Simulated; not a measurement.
# CrN2H4O2 at 3 levels of theory: results, times and hardware

CrN2H4O2 has 9 atoms, and is taken here as neutral and with spin multiplicity 3, which need not be its ground state. A run at the PBE0-D4/def2-TZVP level (193 basis functions) needed 8.0 s, on 4 threads of an Intel Xeon 6975P-C (Granite Rapids). Every run below took under ten seconds.

Neighbour distances: Cr–O 1.55 Å, Cr–N 1.80 Å, N–H 1.02 Å. Single points, computed with an electronic-structure code. Settings: def2-TZVP (193 functions); unrestricted; no search from other starts. Each one ran with 4 threads of an Intel Xeon 6975P-C (Granite Rapids).
- PBE-D4 (started from an earlier run): 2.9 s; energy −1306.47647 hartree
- r²SCAN-D4 (started from an earlier run): 3.5 s; energy −1306.80836 hartree
- PBE0-D4: 8.0 s; energy −1306.41446 hartree

No ratio to PBE-D4 is drawn for r²SCAN-D4 or PBE0-D4, because of different settings or a start from an earlier run.

The PBE0-D4 run was launched with `dft run in.yaml --threads 4 --pin off --events-out ev --progress --plain --max-ram 3916MiB`.

Times are wall-clock times, each measured once on a shared host, where other jobs can slow it. The program was a development build of December 2026, and later builds may differ in speed. Results belong to these settings; their convergence is not shown here.
